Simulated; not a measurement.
What PBE and CCSDTQ cost for GeHSe

GeHSe has 3 atoms, and is taken here as neutral and with spin multiplicity 2. A run at the CCSDTQ/cc-pVDZ level (59 basis functions) needed 87 s, on one NVIDIA H100 GPU and 2 threads of an AMD EPYC 7R13 (Zen 3). Every run below took under five minutes.

Neighbour distances: Ge–Se 2.34 Å, Se–H 1.48 Å. Single points, computed with an electronic-structure code. Settings: cc-pVDZ (59 functions); unrestricted.

Method    Energy (hartree)  Correlation energy (hartree)  Wall time  Hardware                                            Notes
PBE       −4478.41678       –                             3.6 s      1 thread, AMD EPYC 7R13 (Zen 3)
r²SCAN    −4479.06532       –                             8.5 s      1 thread, AMD EPYC 7R13 (Zen 3)
HF        −4475.73593       –                             5.5 s      1 thread, AMD EPYC 7R13 (Zen 3)
B3LYP     −4479.17406       –                             3.1 s      1 thread, AMD EPYC 7R13 (Zen 3)
PBE0      −4478.54431       –                             3.7 s      1 thread, AMD EPYC 7R13 (Zen 3)
ωB97M-V   −4478.83926       –                             15 s       1 thread, AMD EPYC 7R13 (Zen 3)
B2PLYP    −4478.24463       –                             4.0 s      1 thread, AMD EPYC 7R13 (Zen 3)                     28 frozen orbitals
RPA@PBE   −4476.02679       −0.32392                      6.0 s      1 thread, AMD EPYC 7R13 (Zen 3)                     28 frozen orbitals
CCSD(T)   −4475.94544       −0.20952                      18 s       1 thread, AMD EPYC 7R13 (Zen 3)                     28 frozen orbitals
CCSDT(Q)  −4475.94703       −0.21110                      36 s       1 thread, AMD EPYC 7R13 (Zen 3)                     28 frozen orbitals
CCSDTQ    −4475.94700       −0.21107                      87 s       1 × NVIDIA H100 + 2 threads, AMD EPYC 7R13 (Zen 3)  28 frozen orbitals

No ratio to PBE is drawn for the higher levels, because of different hardware or searches for a lower state. CCSDTQ lies 1.56 millihartree below CCSD(T).

The CCSDTQ run was launched with:
    dft run in.yaml --threads 2 --pin off --events-out ev --progress --plain --max-ram 24576MiB --backend cuda --devices 0, --max-vram 18GiB

Each time is the wall time of a single run on a shared host, where other jobs can slow it. Other jobs may have used the GPU too. The times of the program are those of a development build of December 2026. Unless noted, its times include a search for a lower state from other starts. The results hold for the settings shown, and need not be converged.
